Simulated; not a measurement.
# C2H8HfO4: results and run times by method

C2H8HfO4 has 15 atoms, and is taken here as neutral and with spin multiplicity 1. A run at the CCSD(T)/def2-TZVP level (268 basis functions) finished in 3.4 min, on 8 threads of an Intel Xeon Platinum 8488C (Sapphire Rapids). Every run below took under five minutes.

Neighbour distances include: Hf–O 1.93 Å, C–O 1.38 Å, C–C 1.52 Å, O–H 0.95 Å. Single points, computed with an electronic-structure code. Settings: core potential. Each run used 8 threads of an Intel Xeon Platinum 8488C (Sapphire Rapids).

| Method | Basis | Energy (hartree) | Dipole (D) | Wall time | Notes |
| --- | --- | --- | --- | --- | --- |
| LDA | def2-TZVPP | −427.36760 | 0.22 | 1.6 s | also forces |
| PBE-D4 | def2-TZVPP | −429.98396 | 0.25 | 2.1 s | also forces |
| B97M-V | def2-TZVPP | −430.29933 | 0.31 | 6.9 s | also forces |
| r²SCAN-D4 | def2-TZVPP | −430.21651 | 0.25 | 3.4 s | also forces |
| B3LYP-D4 | def2-TZVPP | −430.42847 | 0.23 | 3.7 s | also forces |
| PBE0-D4 | def2-TZVPP | −429.95752 | 0.24 | 3.7 s | also forces |
| ωB97M-V | def2-TZVPP | −430.17357 | 0.27 | 7.6 s | also forces |
| B2PLYP | def2-TZVPP | −430.02019 | – | 5.1 s |  |
| MP2 | def2-TZVPP | −429.40931 | – | 3.5 s |  |
| CCSD(T) | def2-TZVP (268 functions) | −429.42388 | – | 3.4 min |  |

On like hardware and at like settings, r²SCAN-D4/def2-TZVPP took about 1.6 times as long as PBE-D4/def2-TZVPP, and ωB97M-V/def2-TZVPP about 3.6 times. No ratio to PBE-D4/def2-TZVPP is drawn for B2PLYP/def2-TZVPP, MP2/def2-TZVPP or CCSD(T)/def2-TZVP, since the runs differ in settings.

The CCSD(T)/def2-TZVP run was launched with `dft run input.yaml --threads 8 --pin off --max-ram 18432MiB --backend cpu --events-out ev --progress --plain --runs-dir out`.

Times are wall-clock times, each measured once on a host shared with other jobs, which makes it rough. The program was a development build of December 2026, and later builds may differ in speed. Unless noted, its times include a search for a lower state from other starts. The results hold for the settings shown, and need not be converged.
